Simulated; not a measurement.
# Timings for La2H4O5: PBE, PBE0 and more

La2H4O5 has 11 atoms, and is taken here with a charge of −1 and with spin multiplicity 2. A run at the PBE0-D4/def2-TZVPD level (322 basis functions) finished in 41 s, on 4 threads of an Arm Neoverse V2. Every run below took under a minute.

Neighbour distances include: La–La 3.43 Å, La–O 2.26 to 2.73 Å, O–O 1.42 Å, La–H 2.18 Å. Single points, run with an electronic-structure code. Settings: def2-TZVPD (322 functions); unrestricted; no search from other starts; core potential. Hardware for each run: 4 threads of an Arm Neoverse V2.

| Method | Energy (hartree) | Wall time | Notes |
| --- | --- | --- | --- |
| LDA | −439.15387 | 8.5 s | started from an earlier run |
| PBE-D4 | −441.62174 | 18 s | started from an earlier run |
| PBE0-D4 | −441.54203 | 41 s |  |

No ratio to PBE-D4 is drawn for PBE0-D4, since the runs differ in settings. The highest filled level lies above zero in at least one run, where the extra charge is then held only by the finite basis.

The PBE0-D4 run was launched with `dft run in.yaml --threads 4 --pin off --events-out ev --progress --plain --max-ram 4787MiB`.

Times are wall-clock times, each measured once on a shared host, where other jobs can slow it. The program was a development build of December 2026, and later builds may differ in speed. The results hold for the settings shown, and need not be converged.
